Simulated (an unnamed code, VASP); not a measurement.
# Ti2O4: results and run times by method

The system is an interface cell of composition Ti2O4. A run at the HSE06 level (6 atoms, 4×4×2 k mesh) needed 38 min in VASP, with 1 MPI rank on an Intel Xeon.

Cell: 6 atoms, edges of 4.591, 4.591 and 2.941 Å, angles of 90°. Single points with forces and stress, computed with VASP 6.6.1. Settings: no spin polarisation.

| Method | Basis | k mesh | Gap (eV) | Largest force (eV/Å) | Wall time | Hardware | Notes |
| --- | --- | --- | --- | --- | --- | --- | --- |
| PBEsol | PAW (O, Ti_sv), 520 eV | 5×5×4 | 1.83 | 0.029 | 36 s | 1 MPI rank, Intel Xeon (Emerald Rapids) |  |
| r²SCAN | PAW (O, Ti_sv), 580 eV | 4×4×2 | 2.15 | 0.334 | 59 s | 1 MPI rank, Intel Xeon Platinum 8481C (Sapphire Rapids) | also fields on a grid |
| HSE06 | PAW (O, Ti_sv), 520 eV | 4×4×2 | 3.31 | 0.104 | 38 min | 1 MPI rank, Intel Xeon | also fields on a grid |

No ratio to PBEsol is drawn for r²SCAN or HSE06, since the runs differ in hardware and settings. The times of r²SCAN and HSE06 include a first step with PBE, which took 16 s and 16 s.

The cell is the same as above. Single points with forces, populations and analysis of states, computed with the unnamed code. Settings: a 4×4×2 k mesh; no spin polarisation. Each one ran with one NVIDIA GB300 GPU and 8 threads of an Arm Neoverse V2.

| Method | Basis | Gap (eV) | Largest force (eV/Å) |
| --- | --- | --- | --- |
| r²SCAN | PAW, 500 eV | 2.14 | 0.307 |
| HSE06 | PAW, 420 eV | 3.33 | 0.113 |

Each step of the HSE06 (VASP) run was launched with `mpirun -np 1 vasp_std > vasp.out`.

Each time is the wall time of a single run on a shared host, where other jobs can slow it. Gaps lie between the cell's highest filled and lowest empty level on the k mesh. The 4×4×2 mesh is coarse, and a denser one would cost more. Results belong to these settings; their convergence is not shown here.
